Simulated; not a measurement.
# The cost of calculations on CH3AgF3P

CH3AgF3P has 9 atoms, and is taken here as neutral and with spin multiplicity 1. A run at the CCSD(T)/def2-SVP level (120 basis functions) finished in 37 s, on 2 threads of an Arm Neoverse V2. Every run below took under a minute.

Neighbour distances: Ag–F 2.41 Å, Ag–C 2.07 Å, P–F 1.59 to 1.63 Å, C–H 1.10 Å. Single points, computed with an electronic-structure code. Settings: core potential. Each run used 2 threads of an Arm Neoverse V2.

| Method | Basis | Energy (hartree) | Correlation energy (hartree) | Wall time | Notes |
| --- | --- | --- | --- | --- | --- |
| MP2 | def2-TZVPP (264 functions) | −826.79644 | −1.77970 | 6.6 s | 9 frozen orbitals |
| CCSD(T) | def2-SVP (120 functions) | −825.63557 | −1.22318 | 37 s | 9 frozen orbitals |

No ratio is drawn from the two times, since the runs differ in settings.

The CCSD(T)/def2-SVP run was launched with `dft run input.yaml --threads 2 --pin off --max-ram 5220MiB --events-out events.jsonl --progress --plain --runs-dir runs`.

Times are wall-clock times, each measured once on a host shared with other jobs, which makes it rough. The program was a development build of December 2026, and later builds may differ in speed. Unless noted, its times include a search for a lower state from other starts. Results belong to these settings; their convergence is not shown here.
